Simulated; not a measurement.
Timings for C4H11NO: r²SCAN, CCSD(T) and more

C4H11NO (SMILES COC(C)(C)N) has 17 atoms, and is taken here as neutral and with spin multiplicity 1. A run at the CCSD(T)/def2-SVP level (139 basis functions) needed 37 s, on 2 threads of an Arm Neoverse V2.

Neighbour distances include: C–O 1.40 to 1.45 Å, C–N 1.45 Å, C–C 1.53 Å, N–H 1.02 Å. Single points, run with an electronic-structure code. Each run used 2 threads of an Arm Neoverse V2.

Method   Basis                       Energy (hartree)  Correlation energy (hartree)  HOMO–LUMO gap (eV)  Dipole (D)  Wall time  Notes
PBE0     def2-SVPD (211 functions)   −288.48964        –                             7.73                1.24        7.8 s      also forces
MP2      def2-TZVPP (340 functions)  −288.45141        −1.16037                      –                   –           12 s       6 frozen orbitals
CCSD(T)  def2-SVP (139 functions)    −287.99814        −1.03377                      –                   –           37 s       6 frozen orbitals

No ratio to PBE0/def2-SVPD is drawn for MP2/def2-TZVPP or CCSD(T)/def2-SVP, since the runs differ in settings.

Another geometry was used too. Neighbour distances include: C–O 1.40 to 1.44 Å, C–N 1.44 Å, C–C 1.53 Å, N–H 1.01 Å. Single point, run with an electronic-structure code. Settings: def2-SVP (139 functions); no search from other starts. r²SCAN-D4 took 2.2 s on 2 threads of an Arm Neoverse V2. Result: energy −288.62998 hartree, HOMO–LUMO gap 7.37 eV.

The CCSD(T)/def2-SVP run was launched with:
    dft run input.yaml --threads 2 --pin off --max-ram 5220MiB --events-out events.jsonl --progress --plain --runs-dir runs

Each time is the wall time of a single run on a shared host, where other jobs can slow it. The times of the program are those of a development build of December 2026. Unless noted, its times include a search for a lower state from other starts. Results belong to these settings; their convergence is not shown here.
